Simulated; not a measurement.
# How long does PBE0 take for C4H3CoO4Si?

C4H3CoO4Si has 13 atoms, and is taken here with a charge of −1 and with spin multiplicity 2. A run at the PBE0-D4/def2-SVP level (176 basis functions) finished in 5.5 s, on 4 threads of an AMD EPYC 9R45 (Zen 5).

Neighbour distances: Co–Si 2.36 Å, Co–C 1.78 to 1.79 Å, C–O 1.16 Å, Si–H 1.51 Å. Single points, computed with an electronic-structure code. Settings: def2-SVP (176 functions); unrestricted; no search from other starts. Hardware for each run: 4 threads of an AMD EPYC 9R45 (Zen 5).

| Method | Energy (hartree) | Wall time | Notes |
| --- | --- | --- | --- |
| PBE-D4 | −2126.05944 | 4.9 s | started from an earlier run |
| r²SCAN-D4 | −2126.63301 | 6.5 s | started from an earlier run |
| PBE0-D4 | −2125.99733 | 5.5 s |  |

No ratio to PBE-D4 is drawn for r²SCAN-D4 or PBE0-D4, because of different settings or a start from an earlier run. The highest filled level lies above zero in at least one run, where the extra charge is then held only by the finite basis.

The PBE0-D4 run was launched with `dft run in.yaml --threads 4 --pin off --events-out ev --progress --plain --max-ram 4787MiB`.

Times are wall-clock times, each measured once on a shared host, where other jobs can slow it. The times of the program are those of a development build of December 2026. The results hold for the settings shown, and need not be converged.
